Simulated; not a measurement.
# C2H10N2Si3 at 4 levels of theory: results, times and hardware

C2H10N2Si3 (SMILES C[SiH2]N([SiH3])[SiH2]C#N) has 17 atoms, and is taken here as neutral and with spin multiplicity 1. A run at the CCSD(T)/def2-SVP level (160 basis functions) needed 25 s, on 4 threads of an Intel Xeon Platinum 8259CL (Cascade Lake).

Neighbour distances include: Si–N 1.73 to 1.77 Å, Si–C 1.87 Å, C–N 1.16 Å, Si–H 1.49 to 1.50 Å. Single points, run with an electronic-structure code. Hardware for each run: 4 threads of an Intel Xeon Platinum 8259CL (Cascade Lake).

| Method | Basis | Energy (hartree) | Correlation energy (hartree) | HOMO–LUMO gap (eV) | Dipole (D) | Wall time | Notes |
| --- | --- | --- | --- | --- | --- | --- | --- |
| PBE0 | def2-SVPD (232 functions) | −1059.27155 | – | 6.99 | 3.14 | 7.2 s | also forces |
| MP2 | def2-TZVPP (390 functions) | −1058.55331 | −1.09454 | – | – | 14 s | 19 frozen orbitals |
| CCSD(T) | def2-SVP (160 functions) | −1057.91971 | −0.99589 | – | – | 25 s | 19 frozen orbitals |

No ratio to PBE0/def2-SVPD is drawn for MP2/def2-TZVPP or CCSD(T)/def2-SVP, since the runs differ in settings.

Another geometry was used too. Neighbour distances include: Si–N 1.73 to 1.76 Å, Si–C 1.87 to 1.89 Å, C–N 1.15 Å, Si–H 1.46 to 1.47 Å. Single point, computed with an electronic-structure code. Settings: def2-SVP (160 functions); no search from other starts. r²SCAN-D4 took 2.2 s on 4 threads of an Intel Xeon Platinum 8259CL (Cascade Lake). Result: energy −1059.66220 hartree.

The CCSD(T)/def2-SVP run was launched with `dft run input.yaml --threads 4 --pin off --max-ram 7830MiB --events-out events.jsonl --progress --plain --runs-dir runs`.

Times are wall-clock times, each measured once on a host shared with other jobs, which makes it rough. The times of the program are those of a development build of December 2026. Unless noted, its times include a search for a lower state from other starts. The results hold for the settings shown, and need not be converged.
